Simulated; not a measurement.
C2H5NO at 11 levels of theory: results, times and hardware

C2H5NO (SMILES CN=CO) has 9 atoms, and is taken here as neutral and with spin multiplicity 1. A run at the CCSD(T)/def2-TZVPP level (194 basis functions) finished in 21 s, on 2 threads of an Intel Xeon 6975P-C (Granite Rapids). Every run below took under a minute.

Neighbour distances: C–O 1.34 Å, C–N 1.25 to 1.44 Å, O–H 0.97 Å, C–H 1.09 to 1.10 Å. Single points, run with an electronic-structure code. Each one ran with 2 threads of an Intel Xeon 6975P-C (Granite Rapids).

Method     Basis                       Energy (hartree)  Correlation energy (hartree)  HOMO–LUMO gap (eV)  Dipole (D)  Wall time  Notes
LDA        def2-TZVPP (194 functions)  −207.55060        –                             5.52                –           0.60 s
revPBE-D4  def2-TZVPP (194 functions)  −209.22626        –                             5.69                –           0.95 s
B97M-V     def2-TZVPP (194 functions)  −209.23713        –                             6.39                –           3.0 s
r²SCAN-D4  def2-TZVPP (194 functions)  −209.15440        –                             6.20                0.66        1.9 s      also forces
BHLYP-D4   def2-TZVPP (194 functions)  −209.15254        –                             10.57               –           1.2 s
HSE06-D4   def2-TZVPP (194 functions)  −209.02280        –                             7.39                –           1.4 s
PBE0-D4    def2-TZVPP (194 functions)  −209.03380        –                             8.19                –           1.2 s
PBE-QIDH   def2-TZVPP (194 functions)  −208.99743        –                             –                   –           2.6 s      4 frozen orbitals
MP2        def2-QZVPP (378 functions)  −208.87086        −0.83043                      –                   –           10 s       4 frozen orbitals
RPA@PBE    def2-TZVPP (194 functions)  −209.21940        −1.23385                      –                   –           2.5 s      4 frozen orbitals
CCSD(T)    def2-TZVPP (194 functions)  −208.86216        −0.83150                      –                   –           21 s       4 frozen orbitals

At the same numerical settings on the same kind of machine, PBE-QIDH/def2-TZVPP took about 0.88 times as long as B97M-V/def2-TZVPP, RPA@PBE/def2-TZVPP about 0.83 times and CCSD(T)/def2-TZVPP about 7.0 times. A ratio under one can come from fewer iterations or a quieter host. No ratio to B97M-V/def2-TZVPP is drawn for MP2/def2-QZVPP, since the runs differ in settings.

The CCSD(T)/def2-TZVPP run was launched with:
    dft run in.yaml --threads 2 --pin off --events-out ev --progress --plain --max-ram 4352MiB

Times are wall-clock times, each measured once on a shared host, where other jobs can slow it. The times of the program are those of a development build of December 2026. Unless noted, its times include a search for a lower state from other starts. The results hold for the settings shown, and need not be converged.
